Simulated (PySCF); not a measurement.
# What PBE and ωB97X cost for SmNH3

SmNH3 has 5 atoms, and is taken here with a charge of +2 and with spin multiplicity 1. A run at the ωB97X level (60 basis functions) finished in 2.1 s in PySCF, on 2 threads of an Arm Neoverse V1, building on an earlier run. Every run below took under ten seconds.

Neighbour distances: Sm–N 2.61 Å, N–H 1.04 Å. Single points with forces, computed with PySCF 2.14.0. Settings: Sm lcecp-0-SVP with ECP52, N def2-SVP, H def2-SVP (60 functions); density fitting; 6 f electrons in the core, outside the multiplicity; started from an earlier run. Hardware for each run: 2 threads of an Arm Neoverse V1.

| Method | Energy (hartree) | HOMO–LUMO gap (eV) | Wall time |
| --- | --- | --- | --- |
| PBE | −84.74347 | 5.92 | 1.7 s |
| M06-L | −84.82153 | 6.86 | 2.6 s |
| HF | −84.14693 | 14.17 | 0.80 s |
| ωB97X | −84.81200 | 12.76 | 2.1 s |

No ratio to PBE is drawn for M06-L or ωB97X, because of a start from an earlier run.

The ωB97X run was launched with `OMP_NUM_THREADS=2 python run.py`.

Each time is the wall time of a single run on a shared host, where other jobs can slow it. The results hold for the settings shown, and need not be converged.
